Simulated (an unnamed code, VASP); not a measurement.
# SrTa2As4 at 2 levels of theory: results, times and hardware

The system is a crystal of composition SrTa2As4. A relaxation of cell and atoms at the r²SCAN+rVV10 level (7 atoms, 6×4×4 k mesh) took 4.0 min in the unnamed code, on 4 threads of an Arm Neoverse V1.

Starting cell: 7 atoms, space group P2/m, edges of 3.722, 5.445 and 8.363 Å, angles of 108.8°, 90° and 90°, 22.92 Å³ per atom. Relaxation of cell and atoms, computed with the unnamed code. Settings: plane waves to 500 eV with PAW; a 6×4×4 k mesh; no spin polarisation. r²SCAN+rVV10 took 4.0 min on 4 threads of an Arm Neoverse V1. Result: relaxed volume 23.99 Å³/atom, no gap.

Starting cell: 7 atoms, space group P2/m, edges of 6.832, 3.994 and 6.985 Å, angles of 90°, 108° and 90°, 25.89 Å³ per atom. Relaxation of cell and atoms, run with VASP 6.6.1. Settings: plane waves to 500 eV with PAW (As, Sr_sv, Ta_pv); a 4×6×4 k mesh; no spin polarisation; PBEsol. Result: relaxed volume 23.01 Å³/atom, no gap.

The r²SCAN+rVV10 run was launched with `dft run input.yaml --threads 4 --pin off --max-ram 4608MiB --backend cpu --events-out ev --progress --plain --runs-dir out`.

Each time is the wall time of a single run on a shared host, where other jobs can slow it. The times of the unnamed code are those of a development build of December 2026. Results belong to these settings; their convergence is not shown here.
